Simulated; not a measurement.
# Li2H2: results and run times by method

Li2H2 has 4 atoms, and is taken here as neutral and with spin multiplicity 1. A run at the PBE0-D4/def2-TZVP level (40 basis functions) finished in 0.25 s, on 4 threads of an Arm Neoverse V1.

Neighbour distances: Li–H 1.75 Å. Single points, computed with an electronic-structure code. Settings: def2-TZVP (40 functions). Each one ran with 4 threads of an Arm Neoverse V1.
- PBE-D4 (no search from other starts; started from an earlier run): 0.20 s; energy −16.08338 hartree, HOMO–LUMO gap 0.72 eV
- r²SCAN-D4 (no search from other starts; started from an earlier run): 0.55 s; energy −16.12025 hartree, HOMO–LUMO gap 1.46 eV
- PBE0-D4: 0.25 s; energy −16.09048 hartree, HOMO–LUMO gap 1.97 eV

No ratio to PBE-D4 is drawn for r²SCAN-D4 or PBE0-D4, because of different settings or a start from an earlier run.

The PBE0-D4 run was launched with `dft run in.yaml --threads 4 --pin off --events-out ev --progress --plain --max-ram 3916MiB`.

Each time is the wall time of a single run on a shared host, where other jobs can slow it. The times of the program are those of a development build of December 2026. Unless noted, its times include a search for a lower state from other starts. Results belong to these settings; their convergence is not shown here.
